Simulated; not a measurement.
Timings for AlGeNH5F: HF and r²SCAN

AlGeNH5F (SMILES [F][AlH-]1[NH2+][GeH2]1) has 9 atoms, and is taken here as neutral and with spin multiplicity 1. A run at the r²SCAN-D4/def2-SVP level (103 basis functions) took 2.0 s, on 2 threads of an Arm Neoverse V1. Every run below took under ten seconds.

Neighbour distances include: Al–Ge 2.52 Å, Ge–N 2.30 Å, Al–F 1.65 Å, Al–N 1.86 Å. Single points, run with an electronic-structure code. Each run used 2 threads of an Arm Neoverse V1.

Method     Basis                     Energy (hartree)  Wall time  Notes
r²SCAN-D4  def2-SVP (103 functions)  −2476.56249       2.0 s      no search from other starts
HF         STO-3G (42 functions)     −2445.50770       0.22 s

No cost ratio is given, since the runs differ in settings.

The r²SCAN-D4/def2-SVP run was launched with:
    dft run input.yaml --threads 2 --pin off --max-ram 4350MiB --events-out events.jsonl --progress --plain --runs-dir runs

Times are wall-clock times, each measured once on a shared host, where other jobs can slow it. The program was a development build of December 2026, and later builds may differ in speed. Unless noted, its times include a search for a lower state from other starts. The results hold for the settings shown, and need not be converged.
